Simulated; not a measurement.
# SiPH5S: results and run times by method

SiPH5S (SMILES [PH3+][SiH-]S) has 8 atoms, and is taken here as neutral and with spin multiplicity 1. A run at the r²SCAN-D4/def2-SVP level (79 basis functions) needed 1.1 s, on 1 thread of an Intel Xeon 6975P-C (Granite Rapids). Every run below took under ten seconds.

Neighbour distances include: Si–S 2.19 Å, Si–P 2.35 Å, S–H 1.32 Å, P–H 1.38 to 1.41 Å. Single points, computed with an electronic-structure code. Each run used 1 thread of an Intel Xeon 6975P-C (Granite Rapids).

| Method | Basis | Energy (hartree) | HOMO–LUMO gap (eV) | Wall time | Notes |
| --- | --- | --- | --- | --- | --- |
| r²SCAN-D4 | def2-SVP (79 functions) | −1031.59971 | 3.17 | 1.1 s | no search from other starts |
| HF | STO-3G (32 functions) | −1018.52393 | – | 0.12 s |  |

No ratio is drawn from the two times, since the runs differ in settings.

The r²SCAN-D4/def2-SVP run was launched with `dft run input.yaml --threads 1 --pin off --max-ram 2610MiB --events-out events.jsonl --progress --plain --runs-dir runs`.

Times are wall-clock times, each measured once on a host shared with other jobs, which makes it rough. The program was a development build of December 2026, and later builds may differ in speed. Unless noted, its times include a search for a lower state from other starts. The results hold for the settings shown, and need not be converged.
